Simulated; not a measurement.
# Timings for B9N10H28: PBE and PBE0

B9N10H28 has 47 atoms, and is taken here with a charge of +1 and with spin multiplicity 3, which need not be its ground state. A run at the PBE0-D4/def2-TZVP level (757 basis functions) took 18 s, on one NVIDIA H100 GPU and 2 threads of an AMD EPYC 7R13 (Zen 3). Every run below took under a minute.

Neighbour distances: B–N 1.54 to 1.63 Å, N–H 1.02 to 1.03 Å, B–H 1.21 to 1.23 Å. Single points, computed with an electronic-structure code. Settings: def2-TZVP (757 functions); unrestricted; no search from other starts; density fitting. Hardware for each run: one NVIDIA H100 GPU and 2 threads of an AMD EPYC 7R13 (Zen 3).
- PBE-D4 (started from an earlier run): 24 s; energy −787.56320 hartree
- PBE0-D4: 18 s; energy −787.64994 hartree

No ratio is drawn from the two times, since the runs differ in settings.

The PBE0-D4 run was launched with `dft run in.yaml --threads 2 --pin off --events-out ev --progress --plain --max-ram 22528MiB --backend cuda --devices 0, --max-vram 18GiB`.

Times are wall-clock times, each measured once on a host shared with other jobs, which makes it rough. Other jobs may have used the GPU too. The program was a development build of December 2026, and later builds may differ in speed. The results hold for the settings shown, and need not be converged.
